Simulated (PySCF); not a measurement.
# C9H14OSi at 2 levels of theory: results, times and hardware

C9H14OSi (SMILES C[Si](C)(C)Oc1ccccc1) has 25 atoms, and is taken here as neutral and with spin multiplicity 1. An NMR calculation at the PBE0/pcSseg-1 level (264 basis functions) took 55 s in PySCF, on 2 threads of an Intel Xeon Platinum 8259CL (Cascade Lake).

Neighbour distances include: Si–O 1.70 Å, Si–C 1.87 Å, C–O 1.34 Å, C–C 1.39 to 1.40 Å. NMR calculations, run with PySCF 2.14.0 (with in-house routines). Settings: pcSseg-1 (264 functions); density fitting. Hardware for each run: 2 threads of an Intel Xeon Platinum 8259CL (Cascade Lake).
- PBE0 (also field gradients): 55 s; mean C shielding 95.2 ppm, mean H shielding 28.55 ppm, HOMO–LUMO gap 6.27 eV
- mPW1PW91: 46 s; mean C shielding 94.3 ppm, mean H shielding 28.60 ppm, HOMO–LUMO gap 6.28 eV

No ratio is drawn from the two times, since the runs differ in settings.

Each time is the wall time of a single run on a shared host, where other jobs can slow it. The results hold for the settings shown, and need not be converged.
